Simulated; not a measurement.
# How long does CCSD(T) take for C2H7BO3Si?

C2H7BO3Si (SMILES OB1OCC[SiH2]O1) has 14 atoms, and is taken here as neutral and with spin multiplicity 1. A run at the CCSD(T)/def2-SVP level (137 basis functions) needed 16 s, on 4 threads of an Intel Xeon Platinum 8259CL (Cascade Lake). Every run below took under a minute.

Neighbour distances include: Si–O 1.69 Å, Si–C 1.89 Å, C–O 1.42 Å, B–O 1.37 to 1.39 Å. Single points, run with an electronic-structure code. Each one ran with 4 threads of an Intel Xeon Platinum 8259CL (Cascade Lake).
- PBE0 (def2-SVPD, 209 functions; also forces): 4.8 s; energy −619.83551 hartree, HOMO–LUMO gap 8.32 eV, dipole 2.71 D
- MP2 (def2-TZVPP, 326 functions; 11 frozen orbitals): 7.5 s; energy −619.63369 hartree, correlation energy −1.25325 hartree
- CCSD(T) (def2-SVP, 137 functions; 11 frozen orbitals): 16 s; energy −618.96278 hartree, correlation energy −1.07900 hartree

No ratio to PBE0/def2-SVPD is drawn for MP2/def2-TZVPP or CCSD(T)/def2-SVP, since the runs differ in settings.

Another geometry was used too. Neighbour distances include: Si–O 1.62 Å, Si–C 1.91 Å, C–O 1.42 Å, B–O 1.35 to 1.37 Å. Single point, computed with an electronic-structure code. Settings: def2-SVP (137 functions); no search from other starts. r²SCAN-D4 took 1.4 s on 4 threads of an Intel Xeon Platinum 8259CL (Cascade Lake). Result: energy −620.09411 hartree.

The CCSD(T)/def2-SVP run was launched with `dft run input.yaml --threads 4 --pin off --max-ram 7830MiB --events-out events.jsonl --progress --plain --runs-dir runs`.

Each time is the wall time of a single run on a host shared with other jobs, which makes it rough. The program was a development build of December 2026, and later builds may differ in speed. Unless noted, its times include a search for a lower state from other starts. The results hold for the settings shown, and need not be converged.
